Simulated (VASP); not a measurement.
# Timings for DyBi2: PBE and r²SCAN

The system is a periodic cell of composition DyBi2. A run at the r²SCAN level (3 atoms, 2×2×1 shifted k mesh) took 7.7 min in VASP, with 1 MPI rank on an AMD EPYC (Zen 5). Every run below took under ten minutes.

Cell: 3 atoms, space group P1, edges of 4.263, 4.264 and 7.390 Å, angles of 88.3°, 91.1° and 118.3°, 39.40 Å³ per atom. Single points with forces and stress, computed with VASP 6.6.1. Settings: a 2×2×1 shifted k mesh; no spin polarisation. Hardware for each run: 1 MPI rank on an AMD EPYC (Zen 5).

| Method | Basis | Gap (eV) | Pressure (GPa) | Largest force (eV/Å) | Wall time |
| --- | --- | --- | --- | --- | --- |
| PBE | PAW (Bi_d, Dy), 600 eV | none | 2.0 | 1.017 | 25 s |
| r²SCAN | PAW (Bi_d, Dy), 800 eV | – | 1.8 | 0.906 | 7.7 min |

No ratio is drawn from the two times, since the runs differ in settings. The forces show that the atoms are well away from equilibrium. The time of r²SCAN includes a first step with PBE, which took 34 s.

Each step of the r²SCAN run was launched with `mpirun -np 1 vasp_std > vasp.out`.

Each time is the wall time of a single run on a shared host, where other jobs can slow it. The 2×2×1 mesh is coarse, and a denser one would cost more. Results belong to these settings; their convergence is not shown here.
